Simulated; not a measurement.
# The cost of calculations on C2H5BSi

C2H5BSi (SMILES B1C=C[SiH2]1) has 9 atoms, and is taken here as neutral and with spin multiplicity 1. A run at the CCSD(T)/def2-TZVPP level (205 basis functions) took 40 s, on 2 threads of an Arm Neoverse V2.

Neighbour distances include: Si–C 1.88 Å, B–Si 2.00 Å, C–C 1.36 Å, B–C 1.52 Å. Single points, computed with an electronic-structure code. Each one ran with 2 threads of an Arm Neoverse V2.

| Method | Basis | Energy (hartree) | Correlation energy (hartree) | HOMO–LUMO gap (eV) | Dipole (D) | Wall time | Notes |
| --- | --- | --- | --- | --- | --- | --- | --- |
| LDA | def2-TZVPP (205 functions) | −391.33872 | – | 3.77 | – | 1.1 s |  |
| BLYP-D4 | def2-TZVPP (205 functions) | −393.49212 | – | 3.97 | – | 2.0 s |  |
| B97M-V | def2-TZVPP (205 functions) | −393.47773 | – | 4.49 | – | 9.0 s |  |
| r²SCAN-D4 | def2-TZVPP (205 functions) | −393.44059 | – | 4.43 | 1.16 | 4.2 s | also forces |
| HSE06-D4 | def2-TZVPP (205 functions) | −393.26938 | – | 5.31 | – | 2.5 s |  |
| LC-ωPBE | def2-TZVPP (205 functions) | −393.35944 | – | 11.07 | – | 2.4 s |  |
| PBE0-D4 | def2-TZVPP (205 functions) | −393.28311 | – | 6.09 | – | 2.2 s |  |
| B2PLYP | def2-TZVPP (205 functions) | −393.31213 | – | – | – | 4.5 s | 8 frozen orbitals |
| MP2 | def2-QZVPP (391 functions) | −392.81994 | −0.56540 | – | – | 15 s | 8 frozen orbitals |
| RPA@PBE | def2-TZVPP (205 functions) | −393.13117 | −0.93385 | – | – | 3.9 s | 8 frozen orbitals |
| CCSD(T) | def2-TZVPP (205 functions) | −392.83984 | −0.59856 | – | – | 40 s | 8 frozen orbitals |

With matching settings and hardware, B2PLYP/def2-TZVPP took about 3.9 times as long as LDA/def2-TZVPP, RPA@PBE/def2-TZVPP about 3.4 times and CCSD(T)/def2-TZVPP about 35 times. No ratio to LDA/def2-TZVPP is drawn for r²SCAN-D4/def2-TZVPP or MP2/def2-QZVPP, since the runs differ in settings.

The CCSD(T)/def2-TZVPP run was launched with `dft run in.yaml --threads 2 --pin off --events-out ev --progress --plain --max-ram 4352MiB`.

Times are wall-clock times, each measured once on a shared host, where other jobs can slow it. The times of the program are those of a development build of December 2026. Unless noted, its times include a search for a lower state from other starts. The results hold for the settings shown, and need not be converged.
